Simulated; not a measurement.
# How long does PBE0 take for C3H10SSeSi?

C3H10SSeSi (SMILES CCS[SiH](C)[SeH]) has 16 atoms, and is taken here as neutral and with spin multiplicity 3, which need not be its ground state. A run at the PBE0/def2-SVPD level (232 basis functions) needed 41 s, on 4 threads of an Arm Neoverse V1. Every run below took under a minute.

Neighbour distances include: Si–Se 2.31 Å, Si–S 2.15 Å, C–S 1.85 Å, Si–C 1.88 Å. Single point, computed with an electronic-structure code. Settings: def2-SVPD (232 functions); unrestricted. PBE0 took 41 s on 4 threads of an Arm Neoverse V1. Result: energy −3208.19825 hartree.

Another geometry was used too. Neighbour distances include: Si–Se 2.32 Å, Si–S 2.15 Å, C–S 1.84 Å, Si–C 1.89 Å. Single point, run with an electronic-structure code. Settings: def2-SVP (160 functions); unrestricted; no search from other starts. r²SCAN-D4 took 6.0 s on 4 threads of an Arm Neoverse V1. Result: energy −3208.73137 hartree.

The PBE0/def2-SVPD run was launched with `dft run input.yaml --threads 4 --pin off --max-ram 7830MiB --events-out events.jsonl --progress --plain --runs-dir runs`.

Times are wall-clock times, each measured once on a host shared with other jobs, which makes it rough. The program was a development build of December 2026, and later builds may differ in speed. Unless noted, its times include a search for a lower state from other starts. The results hold for the settings shown, and need not be converged.
